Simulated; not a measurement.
# The cost of calculations on Hf3Sn

The system is a crystal of composition Hf3Sn. A run at the r²SCAN level (4 atoms, 14×14×14 k mesh) needed 3.4 min, on 1 thread of an AMD EPYC 9R45 (Zen 5). Every run below took under five minutes.

Cell: 4 atoms, space group I4/mmm, edges of 5.625 Å, angles of 134.8°, 134.8° and 65.9°, 22.07 Å³ per atom. Single points with forces, stress, bands on a path, DOS, Bader charges, populations and fields on a grid, computed with an electronic-structure code. Settings: a 14×14×14 k mesh; no spin polarisation.

| Method | Basis | Gap (eV) | Pressure (GPa) | Wall time | Hardware |
| --- | --- | --- | --- | --- | --- |
| LDA | PAW, 420 eV | none | −7.9 | 1.9 min | 1 thread, AMD EPYC 9R45 (Zen 5) |
| PBE | PAW, 420 eV | none | 0.0 | 4.5 min | 1 thread, Arm Neoverse V2 |
| r²SCAN | PAW, 500 eV | none | −1.6 | 3.4 min | 1 thread, AMD EPYC 9R45 (Zen 5) |

No ratio to PBE is drawn for r²SCAN, since the runs differ in hardware and settings.

The r²SCAN run was launched with `dft run input.yaml --threads 1 --pin off --max-ram 2560MiB --backend cpu --events-out ev --progress --plain --runs-dir out`.

Times are wall-clock times, each measured once on a shared host, where other jobs can slow it. The times of the program are those of a development build of December 2026. Results belong to these settings; their convergence is not shown here.
